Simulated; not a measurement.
Y3O3: results and run times by method

Y3O3 has 6 atoms, and is taken here with a charge of +1 and with spin multiplicity 1. A run at the CCSD(T)/def2-SVP level (135 basis functions) finished in 62 s, on 4 threads of an Arm Neoverse V1, building on an earlier run.

Neighbour distances: Y–Y 2.94 to 3.12 Å, Y–O 2.01 to 2.22 Å. Single points, computed with an electronic-structure code. Settings: no search from other starts. Each run used 4 threads of an Arm Neoverse V1.

Method     Basis                      Energy (hartree)  Correlation energy (hartree)  HOMO–LUMO gap (eV)  Wall time  Notes
PBE-D4     def2-TZVP (213 functions)  −340.67210        –                             1.28                4.7 s      core potential; started from an earlier run; also forces
r²SCAN-D4  def2-TZVP (213 functions)  −340.82066        –                             1.57                9.0 s      core potential; started from an earlier run
HF         STO-3G (96 functions)      −10114.30901      –                             6.43                1.7 s
HSE06-D4   def2-TZVP (213 functions)  −340.58446        –                             1.75                4.8 s      core potential; started from an earlier run
PBE0-D4    def2-TZVP (213 functions)  −340.59682        –                             2.42                5.5 s      core potential; started from an earlier run
ωB97M-V    def2-TZVP (213 functions)  −340.58402        –                             4.93                18 s       core potential; started from an earlier run
B2PLYP     def2-TZVP (213 functions)  −340.48606        –                             –                   9.5 s      3 frozen orbitals; core potential; started from an earlier run
MP2        def2-TZVP (213 functions)  −339.92167        −1.46580                      –                   4.2 s      3 frozen orbitals; core potential; started from an earlier run
CCSD(T)    def2-SVP (135 functions)   −339.32276        −1.16584                      –                   62 s       3 frozen orbitals; core potential; started from an earlier run

No ratio to PBE-D4/def2-TZVP is drawn for the higher levels, since the runs differ in settings.

The CCSD(T)/def2-SVP run was launched with:
    dft run in.yaml --threads 4 --pin off --events-out ev --progress --plain --max-ram 4787MiB

Each time is the wall time of a single run on a shared host, where other jobs can slow it. The program was a development build of December 2026, and later builds may differ in speed. The results hold for the settings shown, and need not be converged.
